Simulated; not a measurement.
# Timings for CH5FGeSn: HF and r²SCAN

CH5FGeSn (SMILES [CH3][Ge]([F])=[SnH2]) has 9 atoms, and is taken here as neutral and with spin multiplicity 3, which need not be its ground state. A run at the r²SCAN-D4/def2-SVP level (111 basis functions) needed 4.8 s, on 2 threads of an Arm Neoverse V1.

Neighbour distances include: Sn–Ge 2.80 Å, Ge–F 1.83 Å, Ge–C 2.10 Å, Sn–H 1.80 Å. Single points, run with an electronic-structure code. Settings: unrestricted. Each run used 2 threads of an Arm Neoverse V1.
- r²SCAN-D4 (def2-SVP, 111 functions; no search from other starts; core potential): 4.8 s; energy −2431.85527 hartree
- HF (STO-3G, 60 functions): 1.1 s; energy −8153.33704 hartree

No cost ratio is given, since the runs differ in settings.

The r²SCAN-D4/def2-SVP run was launched with `dft run input.yaml --threads 2 --pin off --max-ram 4350MiB --events-out events.jsonl --progress --plain --runs-dir runs`.

Each time is the wall time of a single run on a host shared with other jobs, which makes it rough. The times of the program are those of a development build of December 2026. Unless noted, its times include a search for a lower state from other starts. Results belong to these settings; their convergence is not shown here.
